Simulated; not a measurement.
# BH3SOClF: results and run times by method

BH3SOClF has 8 atoms, and is taken here as neutral and with spin multiplicity 1. A geometry optimisation at the PBE0-D4/def2-SVP level (93 basis functions) needed 49 s, on 2 threads of an Arm Neoverse V1. Every run below took under a minute.

Neighbour distances at the start include: B–Cl 1.83 Å, B–F 1.31 Å, B–O 1.34 Å, S–H 1.35 to 1.38 Å. No bond of normal length joins BHOClF and H2S, which come within 2.57 Å. Geometry optimisation, run with an electronic-structure code. Settings: def2-SVP (93 functions). PBE0-D4 took 49 s on 2 threads of an Arm Neoverse V1. Result: energy −1059.35532 hartree, dipole 1.01 D.

Neighbour distances at the start include: B–Cl 1.84 Å, B–F 1.33 Å, B–O 1.35 Å, S–H 1.36 to 1.38 Å. No bond of normal length joins BHOClF and H2S, which come within 2.57 Å. Geometry optimisation, computed with an electronic-structure code. Settings: def2-SVP (93 functions). PBE took 32 s on 2 threads of an Arm Neoverse V1. Result: energy −1059.26996 hartree, dipole 1.42 D.

The PBE0-D4 run was launched with `dft run input.yaml --threads 2 --pin off --max-ram 3072MiB --backend cpu --events-out ev --progress --plain --runs-dir out`.

Each time is the wall time of a single run on a host shared with other jobs, which makes it rough. The program was a development build of December 2026, and later builds may differ in speed. Unless noted, its times include a search for a lower state from other starts. Results belong to these settings; their convergence is not shown here.
